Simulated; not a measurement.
# Timings for Si2PH4: HF and r²SCAN

Si2PH4 (SMILES [SiH]=[SiH]P) has 7 atoms, and is taken here as neutral and with spin multiplicity 2. A run at the r²SCAN-D4/def2-SVP level (74 basis functions) took 2.0 s, on 1 thread of an Intel Xeon 6975P-C (Granite Rapids). Every run below took under ten seconds.

Neighbour distances: Si–P 2.25 Å, Si–Si 2.22 Å, P–H 1.38 Å, Si–H 1.50 to 1.51 Å. Single points, computed with an electronic-structure code. Settings: unrestricted. Hardware for each run: 1 thread of an Intel Xeon 6975P-C (Granite Rapids).
- r²SCAN-D4 (def2-SVP, 74 functions; no search from other starts): 2.0 s; energy −922.26725 hartree
- HF (STO-3G, 31 functions): 0.28 s; energy −910.31273 hartree

No ratio is drawn from the two times, since the runs differ in settings.

The r²SCAN-D4/def2-SVP run was launched with `dft run input.yaml --threads 1 --pin off --max-ram 2610MiB --events-out events.jsonl --progress --plain --runs-dir runs`.

Times are wall-clock times, each measured once on a host shared with other jobs, which makes it rough. The program was a development build of December 2026, and later builds may differ in speed. Unless noted, its times include a search for a lower state from other starts. The results hold for the settings shown, and need not be converged.
